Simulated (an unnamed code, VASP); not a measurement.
# How long does HSE06 take for Si3C3?

The system is a slab of composition Si3C3. A run at the HSE06 level (6 atoms, 6×6×1 k mesh) took 3.1 min in VASP, on one NVIDIA H100 GPU and 1 MPI rank on an Intel Xeon Platinum 8481C (Sapphire Rapids).

Cell: 6 atoms, edges of 3.127, 3.127 and 32.800 Å, angles of 90°, 90° and 120°. Single point with forces, stress and fields on a grid, run with VASP 6.6.1. Settings: plane waves to 520 eV with PAW (C, Si); a 6×6×1 k mesh; no spin polarisation. HSE06 (PRECFOCK = Fast) took 3.1 min on one NVIDIA H100 GPU and 1 MPI rank on an Intel Xeon Platinum 8481C (Sapphire Rapids). Result: gap 2.82 eV, largest force 0.147 eV/Å.

The time of HSE06 includes a first step with PBE, which took 22 s.

Another structure of this composition: 6 atoms, edges of 3.061, 4.329 and 19.061 Å, angles of 90°. Single point with forces and stress, computed with the unnamed code. Settings: all-electron LAPW; an 8×6×1 k mesh; no spin polarisation; LDA. Result: no gap, largest force 0.006 eV/Å.

Each step of the HSE06 run was launched with `mpirun -np 1 vasp_std > vasp.out`.

Each time is the wall time of a single run on a host shared with other jobs, which makes it rough. Other jobs may have used the GPU too. The unnamed code was a development build of December 2026. Gaps lie between the cell's highest filled and lowest empty level on the k mesh. The results hold for the settings shown, and need not be converged.
